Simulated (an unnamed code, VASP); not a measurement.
MnHg: results and run times by method

The system is a crystal of composition MnHg. A run at the HSE06 level (2 atoms, 6×6×6 k mesh) finished in 79 min in VASP, with 1 MPI rank on an Intel Xeon.

Cell: 2 atoms, space group Pm-3m, edges of 3.315 Å, angles of 90°, 18.21 Å³ per atom. Single points with populations, computed with VASP 6.6.1. Settings: a 6×6×6 k mesh; spin-polarised.

Method  Basis                    Gap (eV)  Pressure (GPa)  Net moment (μB)  Wall time  Hardware
PBE     PAW (Hg, Mn_pv), 500 eV  none      0.6             3.88             19 s       1 MPI rank, AMD EPYC (Zen 5)
r²SCAN  PAW (Hg, Mn_pv), 550 eV  none      1.8             4.25             99 s       1 MPI rank, Intel Xeon
HSE06   PAW (Hg, Mn_pv), 400 eV  none      3.7             4.25             79 min     1 MPI rank, Intel Xeon

No ratio to PBE is drawn for r²SCAN or HSE06, since the runs differ in hardware and settings. The times of r²SCAN and HSE06 include a first step with PBE, which took 22 s and 11 s.

The starting cell is the same as above. Relaxations of cell and atoms, run with the unnamed code. Further output: populations. Settings: spin-polarised.

Method  Basis        k mesh    Relaxed volume (Å³/atom)  Gap (eV)  Net moment (μB)  Hardware
PBE     PAW, 420 eV  16×16×16  18.33                     none      3.92             1 thread, Intel Xeon at 2.5 GHz (Skylake/Cascade Lake)
r²SCAN  PAW, 500 eV  12×12×12  18.46                     none      4.20             1 thread, Arm Neoverse V1

Each step of the HSE06 run was launched with:
    mpirun -np 1 vasp_std > vasp.out

Times are wall-clock times, each measured once on a shared host, where other jobs can slow it. Some runs may not have reached the lowest state. Results belong to these settings; their convergence is not shown here.
